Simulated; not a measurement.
# The cost of calculations on C2H3AlB

C2H3AlB has 7 atoms, and is taken here as neutral and with spin multiplicity 2. A run at the CCSD(T)/def2-TZVPP level (177 basis functions) finished in 86 s, on 2 threads of an Arm Neoverse V1. Every run below took under five minutes.

Neighbour distances include: Al–C 1.95 Å, Al–B 2.45 Å, C–C 1.28 Å, B–C 1.58 to 1.73 Å. Single points, computed with an electronic-structure code. Settings: def2-TZVPP (177 functions); unrestricted. Each one ran with 2 threads of an Arm Neoverse V1.
- PBE-D4: 3.2 s; energy −344.89111 hartree
- r²SCAN-D4: 8.0 s; energy −345.08088 hartree
- B3LYP-D4: 4.3 s; energy −345.20548 hartree
- PBE0-D4: 4.2 s; energy −344.92374 hartree
- ωB97M-V: 14 s; energy −345.10642 hartree
- CCSD(T) (8 frozen orbitals): 86 s; energy −344.48489 hartree, correlation energy −0.51025 hartree

No ratio to PBE-D4 is drawn for the higher levels, because of different settings or searches for a lower state.

The CCSD(T) run was launched with `dft run in.yaml --threads 2 --pin off --events-out ev --progress --plain --max-ram 4352MiB`.

Each time is the wall time of a single run on a host shared with other jobs, which makes it rough. The times of the program are those of a development build of December 2026. Unless noted, its times include a search for a lower state from other starts. Results belong to these settings; their convergence is not shown here.
